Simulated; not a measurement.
# The cost of calculations on PoS

The system is a crystal of composition PoS. A run at the r²SCAN level (2 atoms, 10×10×10 k mesh) finished in 13 s, on 2 threads of an Arm Neoverse V1.

Cell: 2 atoms, space group F-43m, edges of 4.678 Å, angles of 60°, 36.19 Å³ per atom. Single points with forces and stress, run with an electronic-structure code. Settings: plane waves to 600 eV with PAW; no spin polarisation. Each one ran with 2 threads of an Arm Neoverse V1.

| Method | k mesh | Gap (eV) | Pressure (GPa) | Wall time |
| --- | --- | --- | --- | --- |
| PBE | 6×6×6 | none | 0.0 | 2.2 s |
| r²SCAN | 10×10×10 | none | −0.5 | 13 s |

No ratio is drawn from the two times, since the runs differ in settings.

The r²SCAN run was launched with `dft run input.yaml --threads 2 --pin off --max-ram 3072MiB --backend cpu --events-out ev --progress --plain --runs-dir out`.

Each time is the wall time of a single run on a host shared with other jobs, which makes it rough. The times of the program are those of a development build of December 2026. Results belong to these settings; their convergence is not shown here.
